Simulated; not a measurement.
# The cost of calculations on C4H6O2S

C4H6O2S (SMILES CSC=COC=O) has 13 atoms, and is taken here as neutral and with spin multiplicity 1. A run at the CCSD(T)/def2-SVP level (132 basis functions) finished in 21 s, on 4 threads of an Arm Neoverse V1. Every run below took under a minute.

Neighbour distances: C–S 1.75 to 1.81 Å, C–O 1.19 to 1.37 Å, C–C 1.34 Å, C–H 1.09 to 1.11 Å. Single points, run with an electronic-structure code. Each run used 4 threads of an Arm Neoverse V1.
- MP2 (def2-TZVPP, 312 functions; 11 frozen orbitals): 8.7 s; energy −703.61459 hartree, correlation energy −1.28379 hartree
- CCSD(T) (def2-SVP, 132 functions; 11 frozen orbitals): 21 s; energy −702.94746 hartree, correlation energy −1.11509 hartree

No ratio is drawn from the two times, since the runs differ in settings.

Another geometry was used too. Neighbour distances: C–S 1.75 to 1.82 Å, C–O 1.20 to 1.38 Å, C–C 1.33 Å, C–H 1.08 to 1.10 Å. Single point, computed with an electronic-structure code. Settings: def2-SVP (132 functions); no search from other starts. r²SCAN-D4 took 1.7 s on 4 threads of an Arm Neoverse V1. Result: energy −704.10268 hartree.

The CCSD(T)/def2-SVP run was launched with `dft run input.yaml --threads 4 --pin off --max-ram 7830MiB --events-out events.jsonl --progress --plain --runs-dir runs`.

Each time is the wall time of a single run on a host shared with other jobs, which makes it rough. The times of the program are those of a development build of December 2026. Unless noted, its times include a search for a lower state from other starts. The results hold for the settings shown, and need not be converged.
